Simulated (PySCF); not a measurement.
# The cost of calculations on C5H8F2O2

C5H8F2O2 (SMILES FC(F)C1OCCCO1) has 17 atoms, and is taken here as neutral and with spin multiplicity 1. A run at the B3LYP/def2-SVP level (166 basis functions) needed 10 s in PySCF, on 1 thread of an Arm Neoverse V2.

Neighbour distances: C–F 1.34 to 1.35 Å, C–O 1.39 to 1.42 Å, C–C 1.53 to 1.54 Å, C–H 1.09 to 1.12 Å. Single point, computed with PySCF 2.14.0 (with in-house routines). Settings: def2-SVP (166 functions); density fitting; continuum solvent, methanol. B3LYP took 10 s on 1 thread of an Arm Neoverse V2. Result: energy −545.05643 hartree, HOMO–LUMO gap 9.35 eV, dipole 4.58 D.

The geometry is the same as above. NMR calculation, computed with PySCF 2.14.0 (with in-house routines). Settings: pcSseg-1 (193 functions); density fitting; continuum solvent, methanol. KT3 took 20 s on 1 thread of an Arm Neoverse V2. Result: mean C shielding 106.1 ppm, mean H shielding 27.71 ppm, HOMO–LUMO gap 7.27 eV.

Times are wall-clock times, each measured once on a host shared with other jobs, which makes it rough. Results belong to these settings; their convergence is not shown here.
